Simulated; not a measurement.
# How long does HSE06 take for B64N63O?

The system is a supercell of composition B64N63O. A run at the HSE06 level (128 atoms, 1×1×1 shifted k mesh) took 81 s, on one NVIDIA H100 GPU and 4 threads of an AMD EPYC 7R13 (Zen 3), building on an earlier run. Every run below took under five minutes.

Cell: 128 atoms, edges of 9.953, 9.953 and 12.991 Å, angles of 90°, 90° and 120°, 8.71 Å³ per atom. Single points with forces, computed with an electronic-structure code. Settings: spin-polarised; total moment held. Each one ran with one NVIDIA H100 GPU and 4 threads of an AMD EPYC 7R13 (Zen 3).

| Method | Basis | k mesh | Gap (eV) | Largest force (eV/Å) | Net moment (μB) | Wall time | Notes |
| --- | --- | --- | --- | --- | --- | --- | --- |
| PBE | PAW (an earlier set), 420 eV | 2×2×2 shifted | none | 0.237 | 1.00 | 27 s | started from an earlier run; also populations, field gradients and analysis of states |
| r²SCAN | PAW (an earlier set), 500 eV | 1×1×1 shifted | 0.20 | 0.106 | 1.00 | 7.4 s |  |
| HSE06 | PAW (an earlier set), 420 eV | 1×1×1 shifted | 0.44 | 0.075 | 1.00 | 81 s | started from an earlier run; also populations, field gradients and analysis of states |

No ratio to PBE is drawn for r²SCAN or HSE06, since the runs differ in settings. At one k point in this cell, the results of HSE06 may be off.

Each time is the wall time of a single run on a shared host, where other jobs can slow it. Other jobs may have used the GPU too. The program was a development build of December 2026, and later builds may differ in speed. With spin, its times can include a search for a lower state. Gaps lie between the cell's highest filled and lowest empty level on the k mesh. The 1×1×1 mesh is coarse, and a denser one would cost more. The results hold for the settings shown, and need not be converged.
